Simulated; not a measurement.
How long does CCSD(T) take for C2H3BBrF?

C2H3BBrF (SMILES BC(Br)=CF) has 8 atoms, and is taken here as neutral and with spin multiplicity 1. A run at the CCSD(T)/def2-TZVPP level (214 basis functions) needed 1.9 min, on 4 threads of an Arm Neoverse V2. Every run below took under five minutes.

Neighbour distances include: C–Br 1.90 Å, C–F 1.32 Å, C–C 1.34 Å, B–C 1.53 Å. Single points, computed with an electronic-structure code. Hardware for each run: 4 threads of an Arm Neoverse V2.

Method      Basis                       Energy (hartree)  Correlation energy (hartree)  HOMO–LUMO gap (eV)  Dipole (D)  Wall time  Notes
LDA         def2-TZVPP (214 functions)  −2771.69584       –                             2.85                –           1.0 s
revPBE-D4   def2-TZVPP (214 functions)  −2776.63244       –                             2.99                –           1.4 s
B97M-V      def2-TZVPP (214 functions)  −2776.41122       –                             3.46                –           7.5 s
r²SCAN-D4   def2-TZVPP (214 functions)  −2776.77641       –                             3.39                1.23        3.7 s      also forces
HSE06-D4    def2-TZVPP (214 functions)  −2776.36973       –                             4.24                –           2.5 s
PBE0-D4     def2-TZVPP (214 functions)  −2776.37578       –                             5.02                –           2.3 s
r²SCAN0-D4  def2-TZVPP (214 functions)  −2776.75045       –                             5.30                –           3.9 s
B2PLYP      def2-TZVPP (214 functions)  −2776.36455       –                             –                   –           4.2 s      13 frozen orbitals
MP2         def2-QZVPP (407 functions)  −2775.41539       −1.30210                      –                   –           17 s       13 frozen orbitals
RPA@PBE     def2-TZVPP (214 functions)  −2775.46278       −1.46899                      –                   –           4.1 s      13 frozen orbitals
CCSD(T)     def2-TZVPP (214 functions)  −2775.05403       −0.99882                      –                   –           1.9 min    13 frozen orbitals

With matching settings and hardware, B2PLYP/def2-TZVPP took about 4.2 times as long as LDA/def2-TZVPP, RPA@PBE/def2-TZVPP about 4.1 times and CCSD(T)/def2-TZVPP about 110 times. No ratio to LDA/def2-TZVPP is drawn for r²SCAN-D4/def2-TZVPP or MP2/def2-QZVPP, since the runs differ in settings.

The CCSD(T)/def2-TZVPP run was launched with:
    dft run in.yaml --threads 4 --pin off --events-out ev --progress --plain --max-ram 10444MiB

Each time is the wall time of a single run on a shared host, where other jobs can slow it. The times of the program are those of a development build of December 2026. Unless noted, its times include a search for a lower state from other starts. Results belong to these settings; their convergence is not shown here.
